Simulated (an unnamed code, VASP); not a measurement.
# Si30As at 4 levels of theory: results, times and hardware

The system is a supercell of composition Si30As.

Cell: 31 atoms, edges of 9.474 Å, angles of 109.5°, 21.12 Å³ per atom. Single points with forces, run with the unnamed code. Settings: a 1×1×1 shifted k mesh; spin-polarised; total moment held.
- LDA (plane waves to 420 eV with PAW (an earlier set)): 7.0 s on 8 threads of an Arm Neoverse V1; gap 0.10 eV, largest force 0.195 eV/Å, net moment 1.00 μB
- PBE (plane waves to 550 eV with PAW (an earlier set)): 11 s on 8 threads of an Arm Neoverse V1; gap 0.23 eV, largest force 0.037 eV/Å, net moment 1.00 μB
- r²SCAN (plane waves to 500 eV with PAW (an earlier set)): 15 s on 8 threads of an Arm Neoverse V1; gap 0.63 eV, largest force 0.346 eV/Å, net moment 1.00 μB
- r²SCAN (plane waves to 500 eV with PAW): 35 s on one NVIDIA H100 GPU and 2 threads of an AMD EPYC 7R13 (Zen 3); gap 0.63 eV, largest force 0.341 eV/Å, net moment 1.00 μB

No ratio to PBE is drawn for r²SCAN (CPU) or r²SCAN (GPU), since the runs differ in hardware or settings. A busy host probably lengthened the run of r²SCAN (GPU).

Cell: 31 atoms, edges of 9.474 Å, angles of 109.5°, 21.12 Å³ per atom. Its atoms' positions may differ from those above. Single points with forces, stress and populations, run with VASP 6.6.1. Settings: a 1×1×1 k mesh; spin-polarised; total moment held.
- PBE (plane waves to 400 eV with PAW (As, Si)): pressure −2.2 GPa, largest force 0.021 eV/Å, net moment 1.00 μB
- r²SCANh (plane waves to 440 eV with PAW (As, Si); PRECFOCK = Fast; also fields on a grid): pressure −4.2 GPa, largest force 0.457 eV/Å, net moment 1.00 μB

Each step of the r²SCANh run was launched with `mpirun -np 1 vasp_gam > vasp.out`.

Each time is the wall time of a single run on a host shared with other jobs, which makes it rough. Other jobs may have used the GPU too. The unnamed code was a development build of December 2026, and later builds may differ in speed. With spin, its times can include a search for a lower state. Gaps lie between the cell's highest filled and lowest empty level on the k mesh. The 1×1×1 mesh is coarse, and a denser one would cost more. Results belong to these settings; their convergence is not shown here.
